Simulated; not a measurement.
# How long does r²SCAN take for Hg4ZnTe5?

The system is a crystal of composition Hg4ZnTe5. A relaxation of cell and atoms at the r²SCAN+rVV10 level (10 atoms, 6×6×4 k mesh) needed 6.3 min, on 4 threads of an Arm Neoverse V1. Every run below took under ten minutes.

Starting cell: 10 atoms, space group C2/m, edges of 7.298, 7.298 and 10.314 Å, angles of 118.4°, 118.4° and 33.4°, 26.20 Å³ per atom. Relaxation of cell and atoms, run with an electronic-structure code. Further output: fields on a grid. Settings: plane waves to 500 eV with PAW; a 6×6×4 k mesh; no spin polarisation. r²SCAN+rVV10 took 6.3 min on 4 threads of an Arm Neoverse V1. Result: relaxed volume 26.76 Å³/atom, no gap.

Starting cell: 10 atoms, space group C2/m, edges of 8.055, 8.055 and 11.464 Å, angles of 118.1°, 118.1° and 33.4°, 35.66 Å³ per atom. Relaxation of cell and atoms, run with an electronic-structure code. Settings: plane waves to 420 eV with PAW; a 6×6×2 k mesh; no spin polarisation. PBEsol took 2.1 min on 4 threads of an Arm Neoverse V1. Result: relaxed volume 26.20 Å³/atom, no gap.

The r²SCAN+rVV10 run was launched with `dft run input.yaml --threads 4 --pin off --max-ram 4608MiB --backend cpu --events-out ev --progress --plain --runs-dir out`.

Times are wall-clock times, each measured once on a host shared with other jobs, which makes it rough. The program was a development build of December 2026, and later builds may differ in speed. The results hold for the settings shown, and need not be converged.
